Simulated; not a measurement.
# C3HCaF at 2 levels of theory: results, times and hardware

C3HCaF has 6 atoms, and is taken here as neutral and with spin multiplicity 1. A run at the r²SCAN-D4/def2-SVP level (85 basis functions) took 1.2 s, on 1 thread of an Intel Xeon 6975P-C (Granite Rapids).

Neighbour distances: Ca–F 1.86 Å, Ca–C 2.31 to 2.97 Å, C–C 1.28 to 1.31 Å, C–H 1.09 Å. Single points, run with an electronic-structure code. Hardware for each run: 1 thread of an Intel Xeon 6975P-C (Granite Rapids).
- r²SCAN-D4 (def2-SVP, 85 functions; no search from other starts): 1.2 s; energy −891.83871 hartree
- HF (STO-3G, 34 functions): 0.18 s; energy −880.43531 hartree

No ratio is drawn from the two times, since the runs differ in settings.

The r²SCAN-D4/def2-SVP run was launched with `dft run input.yaml --threads 1 --pin off --max-ram 2610MiB --events-out events.jsonl --progress --plain --runs-dir runs`.

Times are wall-clock times, each measured once on a shared host, where other jobs can slow it. The program was a development build of December 2026, and later builds may differ in speed. Unless noted, its times include a search for a lower state from other starts. The results hold for the settings shown, and need not be converged.
